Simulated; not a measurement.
# CH2AlBrSi at 3 levels of theory: results, times and hardware

CH2AlBrSi (SMILES [Br][Al]1[CH2][Si]1) has 6 atoms, and is taken here as neutral and with spin multiplicity 1. A run at the CCSD(T)/def2-TZVP level (165 basis functions) took 50 s, on 2 threads of an Arm Neoverse V1.

Neighbour distances include: Al–Br 2.30 Å, Al–Si 2.38 Å, Si–C 1.98 Å, Al–C 2.04 Å. Single points, computed with an electronic-structure code. Hardware for each run: 2 threads of an Arm Neoverse V1.

| Method | Basis | Energy (hartree) | Wall time | Notes |
| --- | --- | --- | --- | --- |
| r²SCAN-D4 | def2-SVP (92 functions) | −3144.75961 | 1.9 s | no search from other starts |
| HF | STO-3G (43 functions) | −3107.77272 | 0.20 s |  |

No cost ratio is given, since the runs differ in settings.

Another geometry was used too. Neighbour distances include: Al–Br 2.27 Å, Al–Si 2.31 Å, Si–C 1.83 Å, Al–C 2.11 Å. Single point, computed with an electronic-structure code. Settings: def2-TZVP (165 functions). CCSD(T) (20 frozen orbitals) took 50 s on 2 threads of an Arm Neoverse V1. Result: energy −3142.97876 hartree, correlation energy −0.67266 hartree.

The CCSD(T)/def2-TZVP run was launched with `dft run input.yaml --threads 2 --pin off --max-ram 4350MiB --events-out events.jsonl --progress --plain --runs-dir runs`.

Times are wall-clock times, each measured once on a shared host, where other jobs can slow it. The times of the program are those of a development build of December 2026. Unless noted, its times include a search for a lower state from other starts. The results hold for the settings shown, and need not be converged.
